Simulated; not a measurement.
# C3H8OS: results and run times by method

C3H8OS (SMILES CSC(C)O) has 13 atoms, and is taken here as neutral and with spin multiplicity 1. A run at the CCSD(T)/def2-TZVPP level (278 basis functions) needed 5.4 min, on 4 threads of an Arm Neoverse V1. Every run below took under ten minutes.

Neighbour distances include: C–S 1.80 to 1.82 Å, C–O 1.41 Å, C–C 1.51 Å, O–H 0.96 Å. Single points, computed with an electronic-structure code. Each one ran with 4 threads of an Arm Neoverse V1.

| Method | Basis | Energy (hartree) | Correlation energy (hartree) | HOMO–LUMO gap (eV) | Dipole (D) | Wall time | Notes |
| --- | --- | --- | --- | --- | --- | --- | --- |
| LDA | def2-TZVPP (278 functions) | −589.60360 | – | 5.18 | – | 1.6 s |  |
| revPBE-D4 | def2-TZVPP (278 functions) | −592.53731 | – | 5.28 | – | 2.7 s |  |
| B97M-V | def2-TZVPP (278 functions) | −592.51769 | – | 5.84 | – | 12 s |  |
| r²SCAN-D4 | def2-TZVPP (278 functions) | −592.50336 | – | 5.86 | 0.41 | 6.5 s | also forces |
| HSE06-D4 | def2-TZVPP (278 functions) | −592.26407 | – | 6.66 | – | 5.0 s |  |
| PBE0-D4 | def2-TZVPP (278 functions) | −592.28295 | – | 7.45 | – | 4.5 s |  |
| r²SCAN0-D4 | def2-TZVPP (278 functions) | −592.47829 | – | 7.86 | – | 7.5 s |  |
| B2PLYP | def2-TZVPP (278 functions) | −592.34759 | – | – | – | 9.0 s | 9 frozen orbitals |
| MP2 | def2-QZVPP (538 functions) | −591.77681 | −1.01737 | – | – | 49 s | 9 frozen orbitals |
| RPA@PBE | def2-TZVPP (278 functions) | −592.24107 | −1.55801 | – | – | 11 s | 9 frozen orbitals |
| CCSD(T) | def2-TZVPP (278 functions) | −591.77689 | −1.03803 | – | – | 5.4 min | 9 frozen orbitals |

On like hardware and at like settings, B2PLYP/def2-TZVPP took about 5.6 times as long as LDA/def2-TZVPP, RPA@PBE/def2-TZVPP about 6.6 times and CCSD(T)/def2-TZVPP about 200 times. No ratio to LDA/def2-TZVPP is drawn for r²SCAN-D4/def2-TZVPP or MP2/def2-QZVPP, since the runs differ in settings.

The CCSD(T)/def2-TZVPP run was launched with `dft run in.yaml --threads 4 --pin off --events-out ev --progress --plain --max-ram 10444MiB`.

Each time is the wall time of a single run on a shared host, where other jobs can slow it. The times of the program are those of a development build of December 2026. Unless noted, its times include a search for a lower state from other starts. The results hold for the settings shown, and need not be converged.
